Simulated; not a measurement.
# What HF and r²SCAN cost for GaBGeH3Cl

GaBGeH3Cl has 7 atoms, and is taken here as neutral and with spin multiplicity 1. A run at the r²SCAN-D4/def2-SVP level (111 basis functions) finished in 2.3 s, on 2 threads of an Intel Xeon Platinum 8259CL (Cascade Lake). Every run below took under ten seconds.

Neighbour distances include: Ga–Ge 2.69 Å, Ge–Cl 2.75 Å, Ga–Cl 2.47 Å, B–Ge 1.91 Å. No bond of normal length joins GaBGeHCl, H and H, which come within 0.82 Å. Single points, run with an electronic-structure code. Each run used 2 threads of an Intel Xeon Platinum 8259CL (Cascade Lake).
- r²SCAN-D4 (def2-SVP, 111 functions; no search from other starts): 2.3 s; energy −4487.92972 hartree, HOMO–LUMO gap 1.41 eV
- HF (STO-3G, 53 functions): 4.2 s; energy −4433.18180 hartree

No cost ratio is given, since the runs differ in settings.

The r²SCAN-D4/def2-SVP run was launched with `dft run input.yaml --threads 2 --pin off --max-ram 4350MiB --events-out events.jsonl --progress --plain --runs-dir runs`.

Each time is the wall time of a single run on a host shared with other jobs, which makes it rough. The program was a development build of December 2026, and later builds may differ in speed. Unless noted, its times include a search for a lower state from other starts. Results belong to these settings; their convergence is not shown here.
